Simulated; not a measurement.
# Co3N at 2 levels of theory: results, times and hardware

The system is a crystal of composition Co3N. A relaxation of cell and atoms at the r²SCAN level (4 atoms, 6×6×6 k mesh) took 35 s, on 1 thread of a virtual AMD Turin (Zen 5). Every run below took under a minute.

Starting cell: 4 atoms, space group Pm-3m, edges of 3.356 Å, angles of 90°, 9.45 Å³ per atom. Relaxations of cell and atoms, computed with an electronic-structure code. Further output: populations. Settings: a 6×6×6 k mesh; spin-polarised.

| Method | Basis | Relaxed volume (Å³/atom) | Gap (eV) | Net moment (μB) | Wall time | Hardware |
| --- | --- | --- | --- | --- | --- | --- |
| PBE | PAW, 420 eV | 10.23 | none | 6.36 | 25 s | 1 thread, Arm Neoverse V1 |
| r²SCAN | PAW, 500 eV | 10.12 | none | 6.93 | 35 s | 1 thread, virtual AMD Turin (Zen 5) |

No ratio is drawn from the two times, since the runs differ in hardware and settings.

The r²SCAN run was launched with `dft run input.yaml --threads 1 --pin off --max-ram 3072MiB --backend cpu --events-out ev --progress --plain --runs-dir out`.

Each time is the wall time of a single run on a shared host, where other jobs can slow it. The program was a development build of December 2026, and later builds may differ in speed. Some runs may not have reached the lowest state. The results hold for the settings shown, and need not be converged.
